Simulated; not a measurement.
# Ga2PN at 4 levels of theory: results, times and hardware

The system is a crystal of composition Ga2PN. A run at the HSE06 level (8 atoms, 4×4×4 k mesh) took 58 s, on one NVIDIA H100 GPU and 2 threads of an AMD EPYC 7R13 (Zen 3).

Cell: 8 atoms, space group I-42d, edges of 6.044 Å, angles of 131.2°, 131.2° and 71.4°, 15.27 Å³ per atom. Single points with forces, stress and bands on a path, run with an electronic-structure code. Settings: no spin polarisation.

| Method | Basis | k mesh | Gap (eV) | Pressure (GPa) | Largest force (eV/Å) | Wall time | Hardware |
| --- | --- | --- | --- | --- | --- | --- | --- |
| PBE | PAW, 420 eV | 8×8×8 | 1.35 | 3.7 | 0.008 | 18 s | 2 threads, AMD EPYC 7R13 (Zen 3) |
| r²SCAN | PAW, 500 eV | 8×8×8 | 1.77 | 0.0 | 0.001 | 26 s | 2 threads, AMD EPYC 7R13 (Zen 3) |
| HSE06 | PAW, 420 eV | 4×4×4 | 2.34 | 0.2 | 0.091 | 58 s | 1 × NVIDIA H100 + 2 threads, AMD EPYC 7R13 (Zen 3) |
| PBE0 | PAW, 420 eV | 4×4×4 | 3.00 | 0.0 | 0.077 | 96 s | 1 × NVIDIA H100 + 2 threads, AMD EPYC 7R13 (Zen 3) |

No ratio to PBE is drawn for r²SCAN, HSE06 or PBE0, since the runs differ in hardware or settings.

Starting cell: 8 atoms, space group I-42d, edges of 6.102 Å, angles of 131.2°, 131.2° and 71.6°, 15.76 Å³ per atom. Relaxation of cell and atoms, computed with an electronic-structure code. Settings: plane waves to 500 eV with PAW; a 6×6×6 k mesh; no spin polarisation. r²SCAN took 47 s on 2 threads of an AMD EPYC 7R13 (Zen 3). Result: relaxed volume 15.27 Å³/atom, gap 1.77 eV.

The r²SCAN (relaxation) run was launched with `dft run input.yaml --threads 2 --pin off --max-ram 20275MiB --backend cpu --events-out ev --progress --plain --runs-dir out`.

Each time is the wall time of a single run on a host shared with other jobs, which makes it rough. Other jobs may have used the GPU too. The program was a development build of December 2026, and later builds may differ in speed. Gaps are read on the k mesh, which can miss the band edges. The results hold for the settings shown, and need not be converged.
